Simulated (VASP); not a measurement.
# C2H3 at 3 levels of theory: results, times and hardware

The system is a crystal of composition C2H3. A run at the HSE06 level (10 atoms, 2×2×3 k mesh) finished in 78 s in VASP, with 1 MPI rank on an AMD EPYC (Zen 5). Every run below took under ten minutes.

Cell: 10 atoms, space group C2/m, edges of 4.820, 4.820 and 4.078 Å, angles of 98.2°, 98.2° and 84.1°, 9.25 Å³ per atom. Single points with forces and stress, computed with VASP 6.6.1. Settings: a 7×7×8 k mesh; no spin polarisation. Hardware for each run: 1 MPI rank on an Intel Xeon.

| Method | Basis | Gap (eV) | Pressure (GPa) | Largest force (eV/Å) | Wall time | Notes |
| --- | --- | --- | --- | --- | --- | --- |
| PBE | PAW (C, H), 600 eV | 4.77 | 1.1 | 0.065 | 2.8 min |  |
| r²SCAN | PAW (C, H), 580 eV | 5.11 | −1.2 | 0.471 | 9.7 min | also field gradients |

No ratio is drawn from the two times, since the runs differ in settings. The time of r²SCAN includes a first step with PBE, which took 2.6 min.

Another cell: 10 atoms, space group C2/m, edges of 4.890, 4.890 and 4.138 Å, angles of 81.8°, 81.8° and 84.1°, 9.66 Å³ per atom. Single points with forces and stress, run with VASP 6.6.1. Settings: plane waves to 520 eV with PAW (C, H); no spin polarisation.

| Method | k mesh | Gap (eV) | Pressure (GPa) | Largest force (eV/Å) | Wall time | Hardware | Notes |
| --- | --- | --- | --- | --- | --- | --- | --- |
| PBE | 4×4×5 | 4.77 | −0.9 | 1.137 | 96 s | 1 MPI rank, AMD EPYC 7R13 (Zen 3) |  |
| HSE06 | 2×2×3 | 5.95 | −3.0 | 0.973 | 78 s | 1 MPI rank, AMD EPYC (Zen 5) | PRECFOCK = Fast |

No ratio is drawn from the two times, since the runs differ in hardware and settings. The forces show that the atoms are well away from equilibrium. The time of HSE06 includes a first step with PBE, which took 10 s.

Each step of the HSE06 run was launched with `mpirun -np 1 vasp_std > vasp.out`.

Each time is the wall time of a single run on a shared host, where other jobs can slow it. Gaps are read on the k mesh, which can miss the band edges. The results hold for the settings shown, and need not be converged.
